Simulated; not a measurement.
# Mg7S6Cl2: results and run times by method

Mg7S6Cl2 has 15 atoms, and is taken here as neutral and with spin multiplicity 1. A run at the MP2/def2-SVP level (270 basis functions) needed 33 s, on 4 threads of an Arm Neoverse N1, building on an earlier run. Every run below took under a minute.

Neighbour distances: Mg–Cl 2.35 to 2.95 Å, Mg–S 2.29 to 2.63 Å, Mg–Mg 3.10 to 3.48 Å. Single points, run with an electronic-structure code. Settings: no search from other starts.

| Method | Basis | Energy (hartree) | Correlation energy (hartree) | HOMO–LUMO gap (eV) | Wall time | Hardware | Notes |
| --- | --- | --- | --- | --- | --- | --- | --- |
| PBE-D4 | def2-SVP (270 functions) | −4707.22290 | – | 2.14 | 13 s | 4 threads, Arm Neoverse V1 | started from an earlier run |
| r²SCAN-D4 | def2-SVP (270 functions) | −4709.12689 | – | 2.73 | 56 s | 4 threads, Arm Neoverse N1 | started from an earlier run |
| HF | STO-3G (135 functions) | −4648.88190 | – | 10.69 | 3.7 s | 4 threads, Arm Neoverse N1 |  |
| B3LYP-D4 | 6-31G (195 functions) | −4710.86721 | – | 3.17 | 15 s | 4 threads, Arm Neoverse V1 |  |
| PBE0-D4 | def2-SVP (270 functions) | −4707.63988 | – | 3.84 | 37 s | 4 threads, Arm Neoverse N1 | started from an earlier run |
| MP2 | def2-SVP (270 functions) | −4702.12005 | −1.27800 | – | 33 s | 4 threads, Arm Neoverse N1 | 47 frozen orbitals; started from an earlier run |

No ratio to PBE-D4/def2-SVP is drawn for the higher levels, since the runs differ in hardware or settings.

The MP2/def2-SVP run was launched with `dft run in.yaml --threads 4 --pin off --events-out ev --progress --plain --max-ram 6963MiB`.

Times are wall-clock times, each measured once on a host shared with other jobs, which makes it rough. The times of the program are those of a development build of December 2026. Results belong to these settings; their convergence is not shown here.
